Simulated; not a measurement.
# AlSiH2TeF: results and run times by method

AlSiH2TeF has 6 atoms, and is taken here as neutral and with spin multiplicity 1. A run at the r²SCAN-D4/def2-SVP level (86 basis functions) finished in 4.5 s, on 1 thread of an Intel Xeon at 2.5 GHz (Skylake/Cascade Lake). Every run below took under ten seconds.

Neighbour distances include: Si–Te 2.39 Å, Al–Te 2.77 Å, Al–Si 2.61 Å, Al–F 1.65 Å. Single points, computed with an electronic-structure code. Each one ran with 1 thread of an Intel Xeon at 2.5 GHz (Skylake/Cascade Lake).

| Method | Basis | Energy (hartree) | Wall time | Notes |
| --- | --- | --- | --- | --- |
| r²SCAN-D4 | def2-SVP (86 functions) | −900.79423 | 4.5 s | no search from other starts; core potential |
| HF | STO-3G (52 functions) | −7170.94421 | 1.8 s |  |

No ratio is drawn from the two times, since the runs differ in settings.

The r²SCAN-D4/def2-SVP run was launched with `dft run input.yaml --threads 1 --pin off --max-ram 2610MiB --events-out events.jsonl --progress --plain --runs-dir runs`.

Times are wall-clock times, each measured once on a shared host, where other jobs can slow it. The times of the program are those of a development build of December 2026. Unless noted, its times include a search for a lower state from other starts. The results hold for the settings shown, and need not be converged.
